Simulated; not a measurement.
# AlSiH7O4 at 3 levels of theory: results, times and hardware

AlSiH7O4 (SMILES [OH][AlH2-][OH+][SiH](O)O) has 13 atoms, and is taken here as neutral and with spin multiplicity 1. A geometry optimisation at the BHLYP-D4/def2-SVP level (127 basis functions) needed 47 s, on 4 threads of an Arm Neoverse V2. Every run below took under a minute.

Neighbour distances include: Si–O 1.60 to 1.66 Å, Al–O 1.65 to 1.93 Å, Si–H 1.45 Å, Al–H 1.55 to 1.57 Å. Single points, run with an electronic-structure code. Hardware for each run: 2 threads of an Arm Neoverse V2.

| Method | Basis | Energy (hartree) | HOMO–LUMO gap (eV) | Wall time | Notes |
| --- | --- | --- | --- | --- | --- |
| r²SCAN-D4 | def2-SVP (127 functions) | −836.61560 | 6.37 | 2.8 s | no search from other starts |
| HF | STO-3G (45 functions) | −824.13325 | – | 0.20 s |  |

No cost ratio is given, since the runs differ in settings.

Neighbour distances at the start include: Si–O 1.62 to 1.70 Å, Al–O 1.74 to 2.00 Å, Si–H 1.46 Å, Al–H 1.57 to 1.59 Å. Geometry optimisation, computed with an electronic-structure code. Settings: def2-SVP (127 functions). BHLYP-D4 took 47 s on 4 threads of an Arm Neoverse V2. Result: energy −836.70916 hartree, dipole 2.44 D.

The BHLYP-D4/def2-SVP run was launched with `dft run input.yaml --threads 4 --pin off --max-ram 5120MiB --backend cpu --events-out ev --progress --plain --runs-dir out`.

Times are wall-clock times, each measured once on a shared host, where other jobs can slow it. The program was a development build of December 2026, and later builds may differ in speed. Unless noted, its times include a search for a lower state from other starts. Results belong to these settings; their convergence is not shown here.
